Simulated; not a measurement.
# How long does r²SCAN take for AlSnSiH4?

AlSnSiH4 (SMILES [AlH2][Sn]=[SiH2]) has 7 atoms, and is taken here as neutral and with spin multiplicity 2. A run at the r²SCAN-D4/def2-SVP level (82 basis functions) took 5.4 s, on 1 thread of an Intel Xeon Platinum 8488C (Sapphire Rapids). Every run below took under ten seconds.

Neighbour distances: Sn–Si 2.48 Å, Al–Sn 2.66 Å, Si–H 1.47 to 1.48 Å, Al–H 1.57 to 1.58 Å. Single points, computed with an electronic-structure code. Settings: unrestricted. Each run used 1 thread of an Intel Xeon Platinum 8488C (Sapphire Rapids).

| Method | Basis | Energy (hartree) | Wall time | Notes |
| --- | --- | --- | --- | --- |
| r²SCAN-D4 | def2-SVP (82 functions) | −748.40884 | 5.4 s | no search from other starts; core potential |
| HF | STO-3G (49 functions) | −6490.12923 | 4.2 s |  |

No ratio is drawn from the two times, since the runs differ in settings. ⟨S²⟩ of the unrestricted determinant reaches 1.01, against 0.75 for a pure spin state.

The r²SCAN-D4/def2-SVP run was launched with `dft run input.yaml --threads 1 --pin off --max-ram 2610MiB --events-out events.jsonl --progress --plain --runs-dir runs`.

Times are wall-clock times, each measured once on a host shared with other jobs, which makes it rough. The program was a development build of December 2026, and later builds may differ in speed. Unless noted, its times include a search for a lower state from other starts. The results hold for the settings shown, and need not be converged.
